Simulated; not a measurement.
# The cost of calculations on Ba5

Ba5 has 5 atoms, and is taken here as neutral and with spin multiplicity 5, which need not be its ground state. A run at the MP2/def2-TZVP level (200 basis functions) took 7.5 s, on 4 threads of an Intel Xeon 6975P-C (Granite Rapids), building on an earlier run. Every run below took under a minute.

Neighbour distances: Ba–Ba 4.17 to 4.36 Å. Single points, run with an electronic-structure code. Settings: def2-TZVP (200 functions); unrestricted; no search from other starts; core potential; started from an earlier run. Each run used 4 threads of an Intel Xeon 6975P-C (Granite Rapids).

| Method | Energy (hartree) | Correlation energy (hartree) | Wall time | Notes |
| --- | --- | --- | --- | --- |
| BLYP | −127.19796 | – | 30 s |  |
| PBE | −127.45052 | – | 19 s |  |
| r²SCAN | −127.38547 | – | 36 s |  |
| B3LYP | −127.37174 | – | 24 s |  |
| PBE0 | −127.33536 | – | 22 s |  |
| MP2 | −126.27173 | −0.77705 | 7.5 s | no frozen orbitals |

No ratio to PBE is drawn for the higher levels, because of a start from an earlier run. ⟨S²⟩ of the unrestricted determinant reaches 7.87, against 6.00 for a pure spin state.

The MP2 run was launched with `dft run in.yaml --threads 4 --pin off --events-out ev --progress --plain --max-ram 8704MiB`.

Each time is the wall time of a single run on a shared host, where other jobs can slow it. The times of the program are those of a development build of December 2026. Results belong to these settings; their convergence is not shown here.
